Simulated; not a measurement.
# Timings for GaPH6O3: PBE0, CCSD(T) and more

GaPH6O3 has 11 atoms, and is taken here as neutral and with spin multiplicity 1. A run at the CCSD(T)/def2-SVP level (122 basis functions) took 19 s, on 2 threads of an Arm Neoverse V2. Every run below took under a minute.

Neighbour distances include: Ga–O 1.92 to 2.02 Å, P–O 1.52 to 1.56 Å, Ga–H 1.56 Å, P–H 1.42 Å. Single points, run with an electronic-structure code. Each run used 2 threads of an Arm Neoverse V2.

| Method | Basis | Energy (hartree) | Correlation energy (hartree) | HOMO–LUMO gap (eV) | Dipole (D) | Wall time | Notes |
| --- | --- | --- | --- | --- | --- | --- | --- |
| PBE0 | def2-SVPD (179 functions) | −2494.45036 | – | 8.01 | 1.36 | 7.2 s | also forces |
| MP2 | def2-TZVPP (267 functions) | −2493.43523 | −1.13284 | – | – | 7.5 s | 17 frozen orbitals |
| CCSD(T) | def2-SVP (122 functions) | −2492.58663 | −0.96506 | – | – | 19 s | 17 frozen orbitals |

No ratio to PBE0/def2-SVPD is drawn for MP2/def2-TZVPP or CCSD(T)/def2-SVP, since the runs differ in settings.

The CCSD(T)/def2-SVP run was launched with `dft run input.yaml --threads 2 --pin off --max-ram 5220MiB --events-out events.jsonl --progress --plain --runs-dir runs`.

Each time is the wall time of a single run on a host shared with other jobs, which makes it rough. The program was a development build of December 2026, and later builds may differ in speed. Unless noted, its times include a search for a lower state from other starts. The results hold for the settings shown, and need not be converged.
